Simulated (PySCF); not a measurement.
# What ωB97X and PBE0 cost for C5H4NO2S

C5H4NO2S (SMILES CC#CC(C#N)S(=O)[O-]) has 13 atoms, and is taken here with a charge of −1 and with spin multiplicity 1. An NMR calculation at the PBE0/pcSseg-1 level (180 basis functions) took 28 s in PySCF, on 1 thread of an Arm Neoverse V2.

Neighbour distances include: S–O 1.47 Å, C–S 2.10 Å, C–N 1.15 Å, C–C 1.20 to 1.45 Å. NMR calculations, run with PySCF 2.14.0 (with in-house routines). Settings: pcSseg-1 (180 functions); density fitting. Hardware for each run: 1 thread of an Arm Neoverse V2.
- PBE0 (also field gradients and fields on a grid): 28 s; mean C shielding 116.0 ppm, mean H shielding 29.81 ppm, HOMO–LUMO gap 5.21 eV
- ωB97X (continuum solvent, acetone): 29 s; mean C shielding 118.1 ppm, mean H shielding 29.69 ppm, HOMO–LUMO gap 9.42 eV

No cost ratio is given, since the runs differ in settings.

Each time is the wall time of a single run on a shared host, where other jobs can slow it. Results belong to these settings; their convergence is not shown here.
